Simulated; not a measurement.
# CH3AlIn at 2 levels of theory: results, times and hardware

CH3AlIn (SMILES [CH3][Al][In]) has 6 atoms, and is taken here as neutral and with spin multiplicity 2. A run at the r²SCAN-D4/def2-SVP level (73 basis functions) took 6.6 s, on 1 thread of an Intel Xeon Platinum 8259CL (Cascade Lake). Every run below took under ten seconds.

Neighbour distances: In–Al 2.93 Å, Al–C 2.07 Å, C–H 1.10 to 1.11 Å. Single points, run with an electronic-structure code. Settings: unrestricted. Each one ran with 1 thread of an Intel Xeon Platinum 8259CL (Cascade Lake).
- r²SCAN-D4 (def2-SVP, 73 functions; no search from other starts; core potential): 6.6 s; energy −472.33981 hartree
- HF (STO-3G, 44 functions): 5.7 s; energy −5960.91425 hartree

No cost ratio is given, since the runs differ in settings.

The r²SCAN-D4/def2-SVP run was launched with `dft run input.yaml --threads 1 --pin off --max-ram 2610MiB --events-out events.jsonl --progress --plain --runs-dir runs`.

Each time is the wall time of a single run on a host shared with other jobs, which makes it rough. The times of the program are those of a development build of December 2026. Unless noted, its times include a search for a lower state from other starts. Results belong to these settings; their convergence is not shown here.
